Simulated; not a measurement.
# CH2AlSeSi: results and run times by method

CH2AlSeSi (SMILES [AlH][CH]=[Si]=[Se]) has 6 atoms, and is taken here as neutral and with spin multiplicity 2. A run at the r²SCAN-D4/def2-SVP level (92 basis functions) took 3.0 s, on 2 threads of an Arm Neoverse V2.

Neighbour distances include: Si–Se 2.12 Å, Si–C 1.78 Å, Al–C 1.99 Å, Al–H 1.64 Å. Single points, computed with an electronic-structure code. Settings: unrestricted. Each one ran with 2 threads of an Arm Neoverse V2.
- r²SCAN-D4 (def2-SVP, 92 functions; no search from other starts): 3.0 s; energy −2972.12294 hartree
- HF (STO-3G, 43 functions): 1.9 s; energy −2936.51501 hartree

No ratio is drawn from the two times, since the runs differ in settings.

The r²SCAN-D4/def2-SVP run was launched with `dft run input.yaml --threads 2 --pin off --max-ram 4350MiB --events-out events.jsonl --progress --plain --runs-dir runs`.

Each time is the wall time of a single run on a shared host, where other jobs can slow it. The program was a development build of December 2026, and later builds may differ in speed. Unless noted, its times include a search for a lower state from other starts. Results belong to these settings; their convergence is not shown here.
